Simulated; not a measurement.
# Ge7Si9 at 2 levels of theory: results, times and hardware

The system is a periodic cell of composition Ge7Si9. A run at the HSE06 level (128 atoms, 1×1×1 k mesh) needed 2.4 min, on one NVIDIA GB300 GPU and 8 threads of an Arm Neoverse V2.

Cell: 128 atoms, space group P1, edges of 15.637 Å, angles of 60°, 21.12 Å³ per atom. Single point with forces, populations and analysis of states, run with an electronic-structure code. Settings: plane waves to 420 eV with PAW; a 1×1×1 k mesh; no spin polarisation. HSE06 took 2.4 min on one NVIDIA GB300 GPU and 8 threads of an Arm Neoverse V2. Result: gap 1.14 eV, largest force 0.106 eV/Å.

Starting cell: 128 atoms, space group P1, edges of 15.668 Å, angles of 60°, 21.25 Å³ per atom. Relaxation of the atoms and part of the cell, run with an electronic-structure code. Further output: populations. Settings: plane waves to 420 eV with PAW; a 1×1×1 shifted k mesh; no spin polarisation. PBEsol took 13 s on one NVIDIA GB300 GPU and 8 threads of an Arm Neoverse V2. Result: relaxed volume 21.12 Å³/atom, gap 0.90 eV.

Times are wall-clock times, each measured once on a host shared with other jobs, which makes it rough. Other jobs may have used the GPU too. The program was a development build of December 2026, and later builds may differ in speed. Gaps are read on the k mesh, which can miss the band edges. Results belong to these settings; their convergence is not shown here.
